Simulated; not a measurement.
# What PBE and HSE06 cost for ZnC64

The system is a supercell of composition ZnC64 with a charge of +2 per cell. A run at the HSE06 level (65 atoms, 1×1×1 shifted k mesh) took 17 s, on one NVIDIA H100 GPU and 2 threads of an AMD EPYC 7R13 (Zen 3). Every run below took under a minute.

Cell: 65 atoms, edges of 7.108 Å, angles of 90°, 5.52 Å³ per atom. Single points with forces, populations and analysis of states, computed with an electronic-structure code. Settings: a 1×1×1 shifted k mesh; no spin polarisation; symmetry off. Each one ran with one NVIDIA H100 GPU and 2 threads of an AMD EPYC 7R13 (Zen 3).
- LDA (plane waves to 420 eV with PAW): 5.0 s; gap 4.88 eV, largest force 0.110 eV/Å
- PBE (plane waves to 420 eV with PAW): 7.1 s; gap 4.94 eV, largest force 0.124 eV/Å
- r²SCAN (plane waves to 500 eV with PAW): 7.5 s; gap 5.25 eV, largest force 0.194 eV/Å
- HSE06 (plane waves to 420 eV with PAW): 17 s; largest force 0.237 eV/Å

No ratio to PBE is drawn for r²SCAN or HSE06, because of different settings or a GPU on a shared host. At one k point in this cell, the results of HSE06 may be off.

The HSE06 run was launched with `dft run in.yaml --threads 2 --pin off --max-ram 30400MiB --runs-dir r --events-out ev --progress --plain --backend cuda --devices 0, --max-vram 18GiB`.

Times are wall-clock times, each measured once on a host shared with other jobs, which makes it rough. Other jobs may have used the GPU too. The times of the program are those of a development build of December 2026. Gaps lie between the cell's highest filled and lowest empty level on the k mesh. The 1×1×1 mesh is coarse, and a denser one would cost more. Results belong to these settings; their convergence is not shown here.
